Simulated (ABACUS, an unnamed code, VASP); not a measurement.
How long does B3LYP take for Ir?

The system is a crystal of composition Ir. A relaxation of cell and atoms at the B3LYP level (1 atom, 6×6×6 k mesh) needed 20 s in the unnamed code, on 2 threads of an Arm Neoverse V2.

Starting cell: 1 atom, space group Fm-3m, edges of 2.709 Å, angles of 60°, 14.06 Å³ per atom. Relaxations of cell and atoms, computed with the unnamed code. Settings: no spin polarisation.

Method  Basis              k mesh    Relaxed volume (Å³/atom)  Gap (eV)  Wall time  Hardware                         Notes
BLYP    all-electron LAPW  12×12×12  15.22                     none      13 s       1 thread, AMD EPYC 9R45 (Zen 5)
PBE     all-electron LAPW  12×12×12  14.48                     none      11 s       1 thread, AMD EPYC 9R45 (Zen 5)
r²SCAN  PAW, 500 eV        12×12×12  14.19                     none      5.5 s      2 threads, Arm Neoverse V2
HF      PAW, 420 eV        6×6×6     13.99                     none      27 s       2 threads, Arm Neoverse V1       also fields on a grid
B3LYP   PAW, 420 eV        6×6×6     14.70                     none      20 s       2 threads, Arm Neoverse V2
HSE06   PAW, 420 eV        6×6×6     14.00                     none      17 s       2 threads, Arm Neoverse V1
PBE0    PAW, 420 eV        6×6×6     14.00                     none      17 s       2 threads, Arm Neoverse V1

No ratio to PBE is drawn for the higher levels, since the runs differ in hardware and settings.

The cell is the same as at the start above. Single points, run with VASP 6.6.1. Settings: a 6×6×6 k mesh; no spin polarisation. Each one ran with 1 MPI rank on an Intel Xeon Platinum 8259CL (Cascade Lake).

Method  Basis             Gap (eV)  Pressure (GPa)
PBE     PAW (Ir), 520 eV  none      13.9
r²SCAN  PAW (Ir), 550 eV  none      8.3
PBE0    PAW (Ir), 520 eV  none      0.7

The cell is the same as above. Single points with forces and stress, computed with the unnamed code. Settings: no spin polarisation.

Method  Basis              k mesh    Gap (eV)  Pressure (GPa)  Wall time  Hardware                                            Notes
PBE     all-electron LAPW  12×12×12  none      11.1            10 s       1 thread, Arm Neoverse V1                           also bands on a path
PBE0    PAW, 420 eV        8×8×8     none      −0.2            22 s       1 × NVIDIA H100 + 2 threads, AMD EPYC 7R13 (Zen 3)  also fields on a grid

No cost ratio is given, since the runs differ in hardware and settings.

The cell is the same as above. Single points with stress, computed with ABACUS 3.10.1. Settings: no spin polarisation. Hardware for each run: 4 MPI ranks on an Intel Xeon Platinum 8488C (Sapphire Rapids).

Method  Basis                           k mesh    Gap (eV)  Pressure (GPa)
PBE     GBRV ultrasoft 1.5 PBE, 544 eV  10×10×10  none      10.5
r²SCAN  SG15 ONCV 1.2 PBE, 1075 eV      8×8×8     none      4.6

The B3LYP run was launched with:
    dft run input.yaml --threads 2 --pin off --max-ram 5632MiB --backend cpu --events-out ev --progress --plain --runs-dir out

Times are wall-clock times, each measured once on a shared host, where other jobs can slow it. Other jobs may have used the GPU too. The times of the unnamed code are those of a development build of December 2026. The 6×6×6 mesh is coarse, and a denser one would cost more. Results belong to these settings; their convergence is not shown here.
